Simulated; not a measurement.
C3H7FO2S at 4 levels of theory: results, times and hardware

C3H7FO2S (SMILES CS(=O)(=O)CCF) has 14 atoms, and is taken here as neutral and with spin multiplicity 1. A run at the CCSD(T)/def2-SVP level (137 basis functions) finished in 26 s, on 4 threads of an Arm Neoverse V1. Every run below took under a minute.

Neighbour distances include: S–O 1.48 Å, C–S 1.81 to 1.84 Å, C–F 1.39 Å, C–C 1.51 Å. Single points, run with an electronic-structure code. Each run used 4 threads of an Arm Neoverse V1.

Method   Basis                       Energy (hartree)  Correlation energy (hartree)  HOMO–LUMO gap (eV)  Dipole (D)  Wall time  Notes
PBE0     def2-SVPD (212 functions)   −766.05094        –                             8.68                3.75        5.7 s      also forces
MP2      def2-TZVPP (326 functions)  −765.93255        −1.43744                      –                   –           7.5 s      11 frozen orbitals
CCSD(T)  def2-SVP (137 functions)    −765.06772        −1.20954                      –                   –           26 s       11 frozen orbitals

No ratio to PBE0/def2-SVPD is drawn for MP2/def2-TZVPP or CCSD(T)/def2-SVP, since the runs differ in settings.

Another geometry was used too. Neighbour distances include: S–O 1.44 Å, C–S 1.81 to 1.83 Å, C–F 1.38 Å, C–C 1.51 Å. Single point, run with an electronic-structure code. Settings: def2-SVP (137 functions); no search from other starts. r²SCAN-D4 took 1.9 s on 4 threads of an Arm Neoverse V1. Result: energy −766.32678 hartree.

The CCSD(T)/def2-SVP run was launched with:
    dft run input.yaml --threads 4 --pin off --max-ram 7830MiB --events-out events.jsonl --progress --plain --runs-dir runs

Each time is the wall time of a single run on a shared host, where other jobs can slow it. The program was a development build of December 2026, and later builds may differ in speed. Unless noted, its times include a search for a lower state from other starts. Results belong to these settings; their convergence is not shown here.
